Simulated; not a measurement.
# The cost of calculations on C4H6CuN2

C4H6CuN2 has 13 atoms, and is taken here with a charge of +1 and with spin multiplicity 1. A run at the CCSD(T)/def2-SVP level (145 basis functions) needed 38 s, on 4 threads of an Arm Neoverse V1, building on an earlier run.

Neighbour distances: Cu–N 1.86 Å, C–N 1.15 Å, C–C 1.44 Å, C–H 1.10 Å. Single points, run with an electronic-structure code. Settings: no search from other starts; started from an earlier run. Each run used 4 threads of an Arm Neoverse V1.

| Method | Basis | Energy (hartree) | Correlation energy (hartree) | HOMO–LUMO gap (eV) | Wall time | Notes |
| --- | --- | --- | --- | --- | --- | --- |
| PBE-D4 | def2-TZVP (267 functions) | −1905.43063 | – | 4.57 | 3.2 s |  |
| r²SCAN-D4 | def2-TZVP (267 functions) | −1905.83150 | – | 4.84 | 6.0 s |  |
| LC-ωPBE | def2-TZVP (267 functions) | −1905.59727 | – | 12.27 | 4.1 s |  |
| PBE0-D4 | def2-TZVP (267 functions) | −1905.43582 | – | 7.17 | 8.0 s | also forces |
| ωB97M-V | def2-TZVP (267 functions) | −1905.80194 | – | 11.82 | 15 s |  |
| B2PLYP | def2-TZVP (267 functions) | −1905.48148 | – | – | 9.0 s | 15 frozen orbitals |
| MP2 | def2-TZVP (267 functions) | −1904.20830 | −1.44380 | – | 7.0 s | 15 frozen orbitals |
| RPA@PBE | def2-TZVP (267 functions) | −1904.77586 | −2.11991 | – | 11 s | 15 frozen orbitals |
| CCSD(T) | def2-SVP (145 functions) | −1903.44475 | −1.20624 | – | 38 s | 15 frozen orbitals |

No ratio to PBE-D4/def2-TZVP is drawn for the higher levels, because of different settings or a start from an earlier run.

The CCSD(T)/def2-SVP run was launched with `dft run in.yaml --threads 4 --pin off --events-out ev --progress --plain --max-ram 4787MiB`.

Each time is the wall time of a single run on a host shared with other jobs, which makes it rough. The program was a development build of December 2026, and later builds may differ in speed. Results belong to these settings; their convergence is not shown here.
